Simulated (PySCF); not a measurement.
# Timings for GeN2H6: revPBE and PBE0

GeN2H6 (SMILES N[NH][GeH3]) has 9 atoms, and is taken here as neutral and with spin multiplicity 1. A TDDFT calculation at the PBE0/def2-SVPD level (126 basis functions) took 21 s in PySCF, on 1 thread of an AMD EPYC. Every run below took under a minute.

Neighbour distances: Ge–N 1.83 Å, N–N 1.46 Å, Ge–H 1.49 to 1.50 Å, N–H 1.02 Å. TDDFT calculations with polarisability, computed with PySCF 2.14.0 (with in-house routines). Settings: density fitting.
- revPBE (def2-SVP, 90 functions; 6 singlets and 5 triplets; Tamm–Dancoff): 4.5 s on 1 thread of an Intel Xeon 6975P-C (Granite Rapids); lowest singlet excitation 4.24 eV, HOMO–LUMO gap 4.10 eV
- PBE0 (def2-SVPD, 126 functions; 6 singlets and 2 triplets): 21 s on 1 thread of an AMD EPYC; lowest singlet excitation 4.70 eV, HOMO–LUMO gap 6.07 eV

No cost ratio is given, since the runs differ in hardware and settings.

Times are wall-clock times, each measured once on a shared host, where other jobs can slow it. Results belong to these settings; their convergence is not shown here.
